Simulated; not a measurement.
# The cost of calculations on C5H9FOS

C5H9FOS (SMILES CCC(=S)C(F)OC) has 17 atoms, and is taken here as neutral and with spin multiplicity 1. A run at the CCSD(T)/def2-SVP level (161 basis functions) finished in 56 s, on 4 threads of an Arm Neoverse V2.

Neighbour distances include: C–S 1.63 Å, C–F 1.40 Å, C–O 1.37 to 1.42 Å, C–C 1.50 to 1.54 Å. Single points, computed with an electronic-structure code. Each one ran with 4 threads of an Arm Neoverse V2.
- MP2 (def2-TZVPP, 385 functions; 12 frozen orbitals): 13 s; energy −768.04053 hartree, correlation energy −1.50177 hartree
- CCSD(T) (def2-SVP, 161 functions; 12 frozen orbitals): 56 s; energy −767.27622 hartree, correlation energy −1.30376 hartree

No ratio is drawn from the two times, since the runs differ in settings.

Another geometry was used too. Neighbour distances include: C–S 1.62 Å, C–F 1.39 Å, C–O 1.37 to 1.42 Å, C–C 1.49 to 1.53 Å. Single point, computed with an electronic-structure code. Settings: def2-SVP (161 functions); no search from other starts. r²SCAN-D4 took 2.1 s on 4 threads of an Arm Neoverse V2. Result: energy −768.55084 hartree.

The CCSD(T)/def2-SVP run was launched with `dft run input.yaml --threads 4 --pin off --max-ram 7830MiB --events-out events.jsonl --progress --plain --runs-dir runs`.

Each time is the wall time of a single run on a host shared with other jobs, which makes it rough. The program was a development build of December 2026, and later builds may differ in speed. Unless noted, its times include a search for a lower state from other starts. Results belong to these settings; their convergence is not shown here.
